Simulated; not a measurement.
# Mg32S32F at 2 levels of theory: results, times and hardware

The system is a supercell of composition Mg32S32F with a charge of +1 per cell. A relaxation of the atoms at the HSE06 level (65 atoms, 1×1×1 shifted k mesh) took 32 s, on one NVIDIA GB200 GPU and 8 threads of an Arm Neoverse V2.

Starting cell: 65 atoms, edges of 11.303 Å, angles of 90°, 22.22 Å³ per atom. Relaxation of the atoms, run with an electronic-structure code. Further output: populations and analysis of states. Settings: plane waves to 420 eV with PAW; a 1×1×1 shifted k mesh; no spin polarisation; symmetry off. HSE06 took 32 s on one NVIDIA GB200 GPU and 8 threads of an Arm Neoverse V2. Result: gap 0.18 eV.

At one k point in this cell, the results of HSE06 may be off.

Another structure of this composition, at the start: 65 atoms, edges of 10.364 Å, angles of 90°, 17.13 Å³ per atom. Relaxation of the atoms, run with an electronic-structure code. Further output: populations. Settings: plane waves to 420 eV with PAW; a 1×1×1 shifted k mesh; no spin polarisation; symmetry off. PBEsol took 13 s on one NVIDIA GB200 GPU and 8 threads of an Arm Neoverse V2. Result: gap 2.49 eV.

The HSE06 run was launched with `dft run in.yaml --threads 8 --pin off --max-ram 118750MiB --runs-dir r --events-out ev --progress --plain --backend cuda --devices 0, --max-vram 170GiB`.

Times are wall-clock times, each measured once on a shared host, where other jobs can slow it. Other jobs may have used the GPU too. The program was a development build of December 2026, and later builds may differ in speed. Gaps lie between the cell's highest filled and lowest empty level on the k mesh. The results hold for the settings shown, and need not be converged.
